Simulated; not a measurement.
# Ga2Si4P2H16: results and run times by method

Ga2Si4P2H16 has 24 atoms, and is taken here as neutral and with spin multiplicity 1. A run at the MP2/def2-SVP level (252 basis functions) took 10 s, on 4 threads of an Arm Neoverse V2, building on an earlier run. Every run below took under a minute.

Neighbour distances: Ga–P 2.44 Å, Si–P 2.25 Å, Ga–H 1.56 Å, Si–H 1.49 Å. Single points, computed with an electronic-structure code. Settings: no search from other starts. Each run used 4 threads of an Arm Neoverse V2.

| Method | Basis | Energy (hartree) | Correlation energy (hartree) | HOMO–LUMO gap (eV) | Wall time | Notes |
| --- | --- | --- | --- | --- | --- | --- |
| BLYP-D4 | def2-TZVP (414 functions) | −5700.26851 | – | 4.63 | 11 s | started from an earlier run |
| PBE-D4 | def2-TZVP (414 functions) | −5698.63001 | – | 4.63 | 9.5 s | started from an earlier run |
| r²SCAN-D4 | def2-TZVP (414 functions) | −5699.96095 | – | 5.07 | 21 s | started from an earlier run |
| HF | STO-3G (106 functions) | −5627.50203 | – | 13.66 | 1.1 s |  |
| B3LYP-D4 | def2-TZVP (414 functions) | −5700.42022 | – | 6.09 | 39 s | started from an earlier run; also forces |
| PBE0-D4 | def2-TZVP (414 functions) | −5698.90145 | – | 6.46 | 27 s | started from an earlier run |
| MP2 | def2-SVP (252 functions) | −5693.11656 | −1.10468 | – | 10 s | 48 frozen orbitals; started from an earlier run |

No ratio to PBE-D4/def2-TZVP is drawn for the higher levels, because of different settings or a start from an earlier run.

The MP2/def2-SVP run was launched with `dft run in.yaml --threads 4 --pin off --events-out ev --progress --plain --max-ram 6963MiB`.

Each time is the wall time of a single run on a shared host, where other jobs can slow it. The times of the program are those of a development build of December 2026. Results belong to these settings; their convergence is not shown here.
